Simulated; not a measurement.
# The cost of calculations on Mo3Si

Mo3Si has 4 atoms, and is taken here with a charge of +1 and with spin multiplicity 2. A run at the PBE0-D4/def2-TZVP level (157 basis functions) needed 9.0 s, on 4 threads of an Intel Xeon 6975P-C (Granite Rapids), building on an earlier run. Every run below took under a minute.

Neighbour distances: Mo–Mo 2.23 Å, Mo–Si 2.50 Å. Single points, computed with an electronic-structure code. Settings: def2-TZVP (157 functions); unrestricted; no search from other starts; core potential; started from an earlier run. Each one ran with 4 threads of an Intel Xeon 6975P-C (Granite Rapids).
- PBE-D4: 5.0 s; energy −493.80133 hartree
- r²SCAN-D4: 13 s; energy −493.89005 hartree
- PBE0-D4: 9.0 s; energy −493.63583 hartree

No ratio to PBE-D4 is drawn for r²SCAN-D4 or PBE0-D4, because of a start from an earlier run.

The PBE0-D4 run was launched with `dft run in.yaml --threads 4 --pin off --events-out ev --progress --plain --max-ram 3916MiB`.

Each time is the wall time of a single run on a host shared with other jobs, which makes it rough. The program was a development build of December 2026, and later builds may differ in speed. Results belong to these settings; their convergence is not shown here.
